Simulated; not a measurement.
# How long does CCSD(T) take for C2H7AlBF?

C2H7AlBF (SMILES [CH3][AlH][B](C)F) has 12 atoms, and is taken here as neutral and with spin multiplicity 1. A run at the CCSD(T)/def2-TZVPP level (264 basis functions) took 2.4 min, on 4 threads of an Arm Neoverse V2.

Neighbour distances include: Al–C 1.96 Å, Al–B 2.17 Å, B–F 1.34 Å, B–C 1.56 Å. Single points, run with an electronic-structure code. Each one ran with 4 threads of an Arm Neoverse V2.

| Method | Basis | Energy (hartree) | Correlation energy (hartree) | HOMO–LUMO gap (eV) | Dipole (D) | Wall time | Notes |
| --- | --- | --- | --- | --- | --- | --- | --- |
| PBE-D4 | def2-TZVPP (264 functions) | −447.28824 | – | 3.57 | 1.25 | 2.2 s | also forces |
| r²SCAN-D4 | def2-TZVPP (264 functions) | −447.53911 | – | 4.09 | 1.28 | 4.2 s | also forces |
| B3LYP-D4 | def2-TZVPP (264 functions) | −447.72653 | – | 5.17 | 1.26 | 3.9 s | also forces |
| PBE0-D4 | def2-TZVPP (264 functions) | −447.33412 | – | 5.56 | – | 2.6 s |  |
| ωB97X-V | def2-TZVPP (264 functions) | −447.57506 | – | 9.77 | – | 7.0 s |  |
| B2PLYP | def2-TZVPP (264 functions) | −447.40168 | – | – | – | 4.5 s | 9 frozen orbitals |
| MP2 | def2-QZVPP (508 functions) | −446.83842 | −0.83556 | – | – | 19 s | 9 frozen orbitals |
| CCSD(T) | def2-TZVPP (264 functions) | −446.84116 | −0.85468 | – | – | 2.4 min | 9 frozen orbitals |

At the same numerical settings on the same kind of machine, r²SCAN-D4/def2-TZVPP took about 1.9 times as long as PBE-D4/def2-TZVPP, and B3LYP-D4/def2-TZVPP about 1.7 times. No ratio to PBE-D4/def2-TZVPP is drawn for the other higher levels, since the runs differ in settings.

The CCSD(T)/def2-TZVPP run was launched with `dft run in.yaml --threads 4 --pin off --events-out ev --progress --plain --max-ram 10444MiB`.

Each time is the wall time of a single run on a shared host, where other jobs can slow it. The times of the program are those of a development build of December 2026. Unless noted, its times include a search for a lower state from other starts. The results hold for the settings shown, and need not be converged.
